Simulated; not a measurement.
# What PBE and CCSD(T) cost for SiH2F4

SiH2F4 has 7 atoms, and is taken here as neutral and with spin multiplicity 1. A run at the CCSD(T)/def2-TZVPP level (194 basis functions) took 20 s, on 4 threads of an AMD EPYC 9B45 (Zen 5).

Neighbour distances: Si–F 1.56 Å, H–H 0.75 Å. No bond of normal length joins SiF4 and H2, which come within 3.05 Å. The geometry need not be a minimum. Single points, run with an electronic-structure code. Each run used 4 threads of an AMD EPYC 9B45 (Zen 5).

| Method | Basis | Energy (hartree) | Correlation energy (hartree) | HOMO–LUMO gap (eV) | Wall time | Notes |
| --- | --- | --- | --- | --- | --- | --- |
| LDA | def2-TZVPP (194 functions) | −686.79981 | – | – | 0.30 s |  |
| PBE-D4 | def2-TZVPP (194 functions) | −689.97898 | – | – | 0.45 s |  |
| B97M-V | def2-TZVPP (194 functions) | −690.29668 | – | – | 1.7 s |  |
| r²SCAN-D4 | def2-TZVPP (194 functions) | −690.33014 | – | – | 0.75 s |  |
| HF | STO-3G (31 functions) | −678.96188 | – | – | 0.05 s |  |
| B3LYP-D4 | def2-TZVPP (194 functions) | −690.54348 | – | – | 0.65 s |  |
| PBE0-D4 | def2-TZVPP (194 functions) | −690.00888 | – | 12.51 | 0.60 s |  |
| ωB97M-V | def2-TZVPP (194 functions) | −690.39961 | – | – | 1.7 s |  |
| PBE-QIDH | def2-TZVPP (194 functions) | −689.88872 | – | – | 1.1 s | 9 frozen orbitals |
| MP2 | def2-QZVPP (358 functions) | −689.58678 | −1.24284 | – | 2.9 s | 9 frozen orbitals |
| RPA@PBE | def2-TZVPP (194 functions) | −689.95295 | −1.70510 | – | 1.1 s | 9 frozen orbitals |
| CCSD(T) | def2-TZVPP (194 functions) | −689.48631 | −1.17288 | – | 20 s | 9 frozen orbitals |

With matching settings and hardware, PBE-QIDH/def2-TZVPP took about 0.62 times as long as B97M-V/def2-TZVPP, RPA@PBE/def2-TZVPP about 0.62 times and CCSD(T)/def2-TZVPP about 12 times. A ratio under one can come from fewer iterations or a quieter host. No ratio to B97M-V/def2-TZVPP is drawn for B3LYP-D4/def2-TZVPP, PBE0-D4/def2-TZVPP or MP2/def2-QZVPP, because of different settings or a very short run.

The CCSD(T)/def2-TZVPP run was launched with `dft run in.yaml --threads 4 --pin off --events-out ev --progress --plain --max-ram 9574MiB`.

Times are wall-clock times, each measured once on a shared host, where other jobs can slow it. The program was a development build of December 2026, and later builds may differ in speed. Unless noted, its times include a search for a lower state from other starts. Results belong to these settings; their convergence is not shown here.
